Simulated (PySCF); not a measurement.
# How long does PBE0 take for C6H12O2?

C6H12O2 (SMILES CC(C)(C)CC(=O)O) has 20 atoms, and is taken here as neutral and with spin multiplicity 1. An NMR calculation at the PBE0/pcSseg-1 level (196 basis functions) finished in 26 s in PySCF, on 1 thread of an Arm Neoverse V1.

Neighbour distances: C–O 1.21 to 1.34 Å, C–C 1.50 to 1.55 Å, O–H 0.97 Å, C–H 1.10 Å. NMR calculation, computed with PySCF 2.14.0 (with in-house routines). Settings: pcSseg-1 (196 functions); density fitting. PBE0 took 26 s on 1 thread of an Arm Neoverse V1. Result: mean C shielding 126.3 ppm, mean H shielding 29.68 ppm, HOMO–LUMO gap 8.09 eV.

The geometry is the same as above. Single point, run with PySCF 2.14.0 (with in-house routines). Settings: ma-def2-SVP (204 functions); density fitting; continuum solvent, dichloromethane. ωB97X-D3(BJ) took 16 s on 1 thread of an Arm Neoverse V1. Result: energy −386.25070 hartree, HOMO–LUMO gap 12.18 eV, dipole 2.14 D.

Times are wall-clock times, each measured once on a shared host, where other jobs can slow it. The results hold for the settings shown, and need not be converged.
